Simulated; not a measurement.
# C4H12BOP: results and run times by method

C4H12BOP (SMILES P[BH2-][O+]1CCCC1) has 19 atoms, and is taken here as neutral and with spin multiplicity 1. A run at the r²SCAN-D4/def2-SVP level (162 basis functions) needed 2.4 s, on 4 threads of an Arm Neoverse V1.

Neighbour distances include: B–P 1.97 Å, C–O 1.42 to 1.43 Å, B–O 1.63 Å, C–C 1.53 to 1.54 Å. Single points, run with an electronic-structure code. Each one ran with 4 threads of an Arm Neoverse V1.

| Method | Basis | Energy (hartree) | Wall time | Notes |
| --- | --- | --- | --- | --- |
| r²SCAN-D4 | def2-SVP (162 functions) | −600.56225 | 2.4 s | no search from other starts |
| HF | STO-3G (51 functions) | −591.78190 | 0.26 s |  |

No cost ratio is given, since the runs differ in settings.

The r²SCAN-D4/def2-SVP run was launched with `dft run input.yaml --threads 4 --pin off --max-ram 7830MiB --events-out events.jsonl --progress --plain --runs-dir runs`.

Times are wall-clock times, each measured once on a shared host, where other jobs can slow it. The times of the program are those of a development build of December 2026. Unless noted, its times include a search for a lower state from other starts. Results belong to these settings; their convergence is not shown here.
